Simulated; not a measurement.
C4H8: results and run times by method

C4H8 (SMILES C#C.CC) has 12 atoms, and is taken here as neutral and with spin multiplicity 1. A run at the CCSD(T)/def2-TZVPPD level (284 basis functions) needed 2.9 min, on 4 threads of an Arm Neoverse V1. Every run below took under five minutes.

Neighbour distances: C–C 1.20 to 1.52 Å, C–H 1.06 to 1.09 Å. No bond of normal length joins C2H6 and C2H2, which come within 2.60 Å. Single points, run with an electronic-structure code. Each one ran with 4 threads of an Arm Neoverse V1.

Method     Basis                        Energy (hartree)  Correlation energy (hartree)  HOMO–LUMO gap (eV)  Wall time  Notes
BLYP-D4    def2-TZVPPD (284 functions)  −157.14578        –                             –                   2.3 s
PBE-D4     def2-TZVPPD (284 functions)  −156.99082        –                             –                   2.1 s
B97M-V     def2-TZVPPD (284 functions)  −157.21795        –                             –                   8.5 s
r²SCAN-D4  def2-TZVPPD (284 functions)  −157.10988        –                             –                   3.8 s
HF         STO-3G (28 functions)        −154.15893        –                             –                   0.10 s
B3LYP-D4   def2-TZVPPD (284 functions)  −157.23959        –                             –                   2.7 s
HSE06-D4   def2-TZVPPD (284 functions)  −157.00359        –                             –                   2.6 s
PBE0-D4    def2-TZVPPD (284 functions)  −157.01416        –                             8.86                2.8 s
B2PLYP     def2-TZVPPD (284 functions)  −157.06778        –                             –                   7.0 s      4 frozen orbitals
MP2        def2-QZVPPD (516 functions)  −156.84318        −0.72245                      –                   30 s       4 frozen orbitals
CCSD(T)    def2-TZVPPD (284 functions)  −156.86863        −0.75516                      –                   2.9 min    4 frozen orbitals

At the same numerical settings on the same kind of machine, PBE0-D4/def2-TZVPPD took about 1.3 times as long as PBE-D4/def2-TZVPPD, B2PLYP/def2-TZVPPD about 3.4 times and CCSD(T)/def2-TZVPPD about 85 times. No ratio to PBE-D4/def2-TZVPPD is drawn for MP2/def2-QZVPPD, since the runs differ in settings.

The CCSD(T)/def2-TZVPPD run was launched with:
    dft run in.yaml --threads 4 --pin off --events-out ev --progress --plain --max-ram 9574MiB

Times are wall-clock times, each measured once on a shared host, where other jobs can slow it. The program was a development build of December 2026, and later builds may differ in speed. Unless noted, its times include a search for a lower state from other starts. The results hold for the settings shown, and need not be converged.
